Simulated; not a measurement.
# Timings for CH7AsSeSi: PBE, B3LYP and more

CH7AsSeSi (SMILES C[SiH]([AsH2])[SeH]) has 11 atoms, and is taken here as neutral and with spin multiplicity 1. A geometry optimisation at the B3LYP-D4/def2-SVP level (131 basis functions) took 63 s, on 2 threads of an Arm Neoverse N1. Every run below took under five minutes.

Neighbour distances at the start include: Si–Se 2.22 Å, Si–As 2.29 Å, Si–C 1.82 Å, Se–H 1.57 Å. Geometry optimisations, computed with an electronic-structure code. Settings: def2-SVP (131 functions).
- PBE-D4: 39 s on 2 threads of an Arm Neoverse V1; energy −4967.68875 hartree, dipole 1.83 D
- B3LYP-D4: 63 s on 2 threads of an Arm Neoverse N1; energy −4968.70719 hartree, dipole 1.80 D
- PBE0-D4: 60 s on 2 threads of an Arm Neoverse V1; energy −4967.87367 hartree, dipole 1.99 D

No ratio to PBE-D4 is drawn for B3LYP-D4 or PBE0-D4, because of different hardware or possibly different numbers of steps.

The B3LYP-D4 run was launched with `dft run input.yaml --threads 2 --pin off --max-ram 3072MiB --backend cpu --events-out ev --progress --plain --runs-dir out`.

Each time is the wall time of a single run on a host shared with other jobs, which makes it rough. The times of the program are those of a development build of December 2026. Unless noted, its times include a search for a lower state from other starts. Results belong to these settings; their convergence is not shown here.
